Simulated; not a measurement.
# The cost of calculations on BiAs3Te

The system is a crystal of composition BiAs3Te. A run at the r²SCAN level (5 atoms, 8×8×8 k mesh) finished in 2.5 min, on 1 thread of an Intel Xeon Platinum 8488C (Sapphire Rapids).

Starting cell: 5 atoms, space group Cm, edges of 5.332, 5.332 and 5.326 Å, angles of 90°, 90° and 90.1°, 30.28 Å³ per atom. Relaxation of cell and atoms, computed with an electronic-structure code. Settings: plane waves to 420 eV with PAW; a 3×3×3 k mesh; no spin polarisation. PBE took 1.7 min on 1 thread of an Intel Xeon Platinum 8488C (Sapphire Rapids). Result: relaxed volume 38.47 Å³/atom, gap 1.09 eV.

Another cell: 5 atoms, space group Cm, edges of 5.853, 5.853 and 6.104 Å, angles of 112.7°, 112.7° and 80.7°, 35.60 Å³ per atom. Single point with forces and stress, run with an electronic-structure code. Settings: plane waves to 500 eV with PAW; an 8×8×8 k mesh; no spin polarisation. r²SCAN took 2.5 min on 1 thread of an Intel Xeon Platinum 8488C (Sapphire Rapids). Result: gap 0.52 eV, pressure −1.0 GPa, largest force 0.373 eV/Å.

The r²SCAN run was launched with `dft run input.yaml --threads 1 --pin off --max-ram 2560MiB --backend cpu --events-out ev --progress --plain --runs-dir out`.

Times are wall-clock times, each measured once on a shared host, where other jobs can slow it. The program was a development build of December 2026, and later builds may differ in speed. Gaps are read on the k mesh, which can miss the band edges. The results hold for the settings shown, and need not be converged.
